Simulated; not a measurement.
# Timings for C7H5NO: r²SCAN, CCSD(T) and more

C7H5NO (SMILES C#Cc1[nH]ccc1C=O) has 14 atoms, and is taken here as neutral and with spin multiplicity 1. A run at the CCSD(T)/def2-SVP level (151 basis functions) finished in 2.0 min, on 2 threads of an Intel Xeon at 2.5 GHz (Skylake/Cascade Lake). Every run below took under five minutes.

Neighbour distances include: C–O 1.21 Å, C–N 1.37 Å, C–C 1.22 to 1.46 Å, N–H 1.01 Å. Single points, run with an electronic-structure code. Hardware for each run: 2 threads of an Intel Xeon at 2.5 GHz (Skylake/Cascade Lake).

| Method | Basis | Energy (hartree) | Correlation energy (hartree) | Wall time | Notes |
| --- | --- | --- | --- | --- | --- |
| MP2 | def2-TZVPP (349 functions) | −398.87856 | −1.51228 | 49 s | 9 frozen orbitals |
| CCSD(T) | def2-SVP (151 functions) | −398.24804 | −1.32902 | 2.0 min | 9 frozen orbitals |

No ratio is drawn from the two times, since the runs differ in settings.

Another geometry was used too. Neighbour distances include: C–O 1.21 Å, C–N 1.36 Å, C–C 1.20 to 1.44 Å, N–H 1.01 Å. Single point, computed with an electronic-structure code. Settings: def2-SVP (151 functions); no search from other starts. r²SCAN-D4 took 5.7 s on 2 threads of an Intel Xeon at 2.5 GHz (Skylake/Cascade Lake). Result: energy −399.13282 hartree, HOMO–LUMO gap 3.48 eV.

The CCSD(T)/def2-SVP run was launched with `dft run input.yaml --threads 2 --pin off --max-ram 5220MiB --events-out events.jsonl --progress --plain --runs-dir runs`.

Times are wall-clock times, each measured once on a shared host, where other jobs can slow it. The program was a development build of December 2026, and later builds may differ in speed. Unless noted, its times include a search for a lower state from other starts. The results hold for the settings shown, and need not be converged.
